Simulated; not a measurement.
# BSiN2H8Cl: results and run times by method

BSiN2H8Cl has 13 atoms, and is taken here as neutral and with spin multiplicity 1. A geometry optimisation at the r²SCANh-D4/6-31G* level (99 basis functions) finished in 26 s, on 4 threads of an Arm Neoverse V2. Every run below took under a minute.

Neighbour distances at the start: B–Cl 1.84 Å, B–N 1.40 to 1.41 Å, Si–H 1.47 to 1.49 Å, N–H 1.01 Å. No bond of normal length joins BN2H4Cl and SiH4, which come within 2.47 Å. Geometry optimisation, run with an electronic-structure code. Settings: 6-31G* (99 functions). r²SCANh-D4 took 26 s on 4 threads of an Arm Neoverse V2. Result: energy −888.78116 hartree, dipole 2.91 D.

Neighbour distances at the start: B–Cl 1.80 Å, B–N 1.41 to 1.48 Å, Si–H 1.48 to 1.51 Å, N–H 1.02 Å. No bond of normal length joins BN2H4Cl and SiH4, which come within 2.27 Å. Geometry optimisation, computed with an electronic-structure code. Settings: def2-SVP (118 functions). PBE-D4 took 20 s on 4 threads of an Arm Neoverse V1. Result: energy −888.11513 hartree, dipole 3.01 D.

The r²SCANh-D4/6-31G* run was launched with `dft run input.yaml --threads 4 --pin off --max-ram 5120MiB --backend cpu --events-out ev --progress --plain --runs-dir out`.

Times are wall-clock times, each measured once on a shared host, where other jobs can slow it. The times of the program are those of a development build of December 2026. Unless noted, its times include a search for a lower state from other starts. The results hold for the settings shown, and need not be converged.
